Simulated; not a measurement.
# Timings for Ba4Te3: PBE, PBE0 and more

Ba4Te3 has 7 atoms, and is taken here as neutral and with spin multiplicity 1. A run at the PBE0-D4/def2-TZVP level (310 basis functions) needed 17 s, on 4 threads of an Arm Neoverse V2. Every run below took under a minute.

Neighbour distances: Ba–Ba 4.56 to 4.68 Å, Ba–Te 3.24 to 3.33 Å. Single points, run with an electronic-structure code. Settings: def2-TZVP (310 functions); no search from other starts; core potential. Hardware for each run: 4 threads of an Arm Neoverse V2.

| Method | Energy (hartree) | HOMO–LUMO gap (eV) | Wall time | Notes |
| --- | --- | --- | --- | --- |
| PBE-D4 | −906.52169 | 0.88 | 12 s | started from an earlier run |
| B97M-V | −906.44861 | 0.75 | 48 s | started from an earlier run |
| PBE0-D4 | −906.50199 | 1.60 | 17 s |  |

No ratio to PBE-D4 is drawn for B97M-V or PBE0-D4, because of different settings or a start from an earlier run.

The PBE0-D4 run was launched with `dft run in.yaml --threads 4 --pin off --events-out ev --progress --plain --max-ram 6963MiB`.

Each time is the wall time of a single run on a shared host, where other jobs can slow it. The program was a development build of December 2026, and later builds may differ in speed. The results hold for the settings shown, and need not be converged.
